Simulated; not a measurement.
# ThTe2 at 3 levels of theory: results, times and hardware

The system is a crystal of composition ThTe2. A run at the HSE06 level (3 atoms, 4×4×4 k mesh) needed 43 s, on 2 threads of an Intel Xeon 6975P-C (Granite Rapids). Every run below took under a minute.

Cell: 3 atoms, space group R-3m, edges of 9.042 Å, angles of 29.1°, 51.44 Å³ per atom. Single points with forces, stress, populations and fields on a grid, computed with an electronic-structure code. Settings: no spin polarisation. Each run used 2 threads of an Intel Xeon 6975P-C (Granite Rapids).
- PBE (plane waves to 420 eV with PAW; 6×6×6 mesh; also bands on a path, DOS and Bader charges): 17 s; gap 1.75 eV, pressure 0.0 GPa, largest force 0.010 eV/Å
- r²SCAN (plane waves to 500 eV with PAW; 6×6×6 mesh): 5.8 s; gap 2.09 eV, pressure 0.0 GPa, largest force 0.017 eV/Å
- HSE06 (plane waves to 420 eV with PAW; 4×4×4 mesh): 43 s; gap 2.32 eV, pressure −0.4 GPa, largest force 0.090 eV/Å

No ratio to PBE is drawn for r²SCAN or HSE06, since the runs differ in settings.

The HSE06 run was launched with `dft run input.yaml --threads 2 --pin off --max-ram 3072MiB --backend cpu --events-out ev --progress --plain --runs-dir out`.

Times are wall-clock times, each measured once on a host shared with other jobs, which makes it rough. The times of the program are those of a development build of December 2026. Gaps are read on the k mesh, which can miss the band edges. Results belong to these settings; their convergence is not shown here.
